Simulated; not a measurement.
How long does r²SCAN take for Sc2ZnAl?

The system is a crystal of composition Sc2ZnAl. A relaxation of cell and atoms at the r²SCAN level (4 atoms, 12×12×12 k mesh) finished in 75 s, on 1 thread of an Arm Neoverse V1.

Starting cell: 4 atoms, space group Fm-3m, edges of 4.755 Å, angles of 60°, 19.00 Å³ per atom. Relaxations of cell and atoms, run with an electronic-structure code. Settings: a 12×12×12 k mesh; no spin polarisation.

Method  Basis        Relaxed volume (Å³/atom)  Gap (eV)  Wall time  Hardware
PBE     PAW, 420 eV  19.18                     none      21 s       1 thread, AMD EPYC 7B13 (Zen 3)
r²SCAN  PAW, 500 eV  18.94                     none      75 s       1 thread, Arm Neoverse V1

No ratio is drawn from the two times, since the runs differ in hardware and settings.

The r²SCAN run was launched with:
    dft run input.yaml --threads 1 --pin off --max-ram 2560MiB --backend cpu --events-out ev --progress --plain --runs-dir out

Times are wall-clock times, each measured once on a shared host, where other jobs can slow it. The program was a development build of December 2026, and later builds may differ in speed. The results hold for the settings shown, and need not be converged.
